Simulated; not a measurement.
# How long does HSE06 take for Si48O95?

The system is a supercell of composition Si48O95. A run at the HSE06 level (143 atoms, 1×1×1 k mesh) finished in 10 min, on 8 threads of an Intel Xeon at 2.5 GHz (Skylake/Cascade Lake), building on an earlier run.

Cell: 143 atoms, edges of 11.362, 14.372 and 14.189 Å, angles of 90°, 90° and 108.4°, 15.37 Å³ per atom. Single points with forces, run with an electronic-structure code. Settings: a 1×1×1 k mesh; no spin polarisation.
- PBE (plane waves to 420 eV with PAW (an earlier set); started from an earlier run): 2.7 s on one NVIDIA H100 GPU and 4 threads of an AMD EPYC 7R13 (Zen 3); gap 5.28 eV, largest force 0.011 eV/Å
- r²SCAN (plane waves to 500 eV with PAW (an earlier set)): 3.3 s on one NVIDIA H100 GPU and 4 threads of an AMD EPYC 7R13 (Zen 3); gap 5.79 eV, largest force 0.329 eV/Å
- HSE06 (plane waves to 420 eV with PAW (an earlier set); started from an earlier run; also populations and analysis of states): 10 min on 8 threads of an Intel Xeon at 2.5 GHz (Skylake/Cascade Lake); gap 6.72 eV, largest force 0.446 eV/Å
- HSE06 (plane waves to 420 eV with PAW (an earlier set); started from an earlier run; also populations and analysis of states): 22 s on one NVIDIA H100 GPU and 4 threads of an AMD EPYC 7R13 (Zen 3); gap 6.72 eV, largest force 0.446 eV/Å

No ratio to PBE is drawn for r²SCAN, HSE06 (CPU) or HSE06 (GPU), since the runs differ in hardware or settings. From PBE to HSE06 (CPU) the gap goes from 5.28 to 6.72 eV.

The HSE06 (CPU) run was launched with `dft run input.yaml --threads 8 --pin off --max-ram 19783MiB --backend cpu --events-out ev --progress --plain --runs-dir out`.

Each time is the wall time of a single run on a shared host, where other jobs can slow it. Other jobs may have used the GPU too. The program was a development build of December 2026, and later builds may differ in speed. Gaps lie between the cell's highest filled and lowest empty level on the k mesh. The results hold for the settings shown, and need not be converged.
